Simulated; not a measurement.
# What PBE and r²SCAN cost for La3YN4

The system is a crystal of composition La3YN4. A run at the r²SCAN level (8 atoms, 6×6×6 k mesh) needed 13 s, on 2 threads of an Arm Neoverse V1.

Cell: 8 atoms, space group Pm-3m, edges of 5.217 Å, angles of 90°, 17.75 Å³ per atom. Single points with forces, stress and bands on a path, run with an electronic-structure code. Settings: a 6×6×6 k mesh; no spin polarisation. Each one ran with 2 threads of an Arm Neoverse V1.
- PBE (plane waves to 420 eV with PAW): 5.4 s; no gap, pressure 0.3 GPa
- r²SCAN (plane waves to 500 eV with PAW): 13 s; gap 0.12 eV, pressure 0.0 GPa

No ratio is drawn from the two times, since the runs differ in settings.

The r²SCAN run was launched with `dft run input.yaml --threads 2 --pin off --max-ram 3686MiB --backend cpu --events-out ev --progress --plain --runs-dir out`.

Times are wall-clock times, each measured once on a shared host, where other jobs can slow it. The times of the program are those of a development build of December 2026. Gaps are read on the k mesh, which can miss the band edges. Results belong to these settings; their convergence is not shown here.
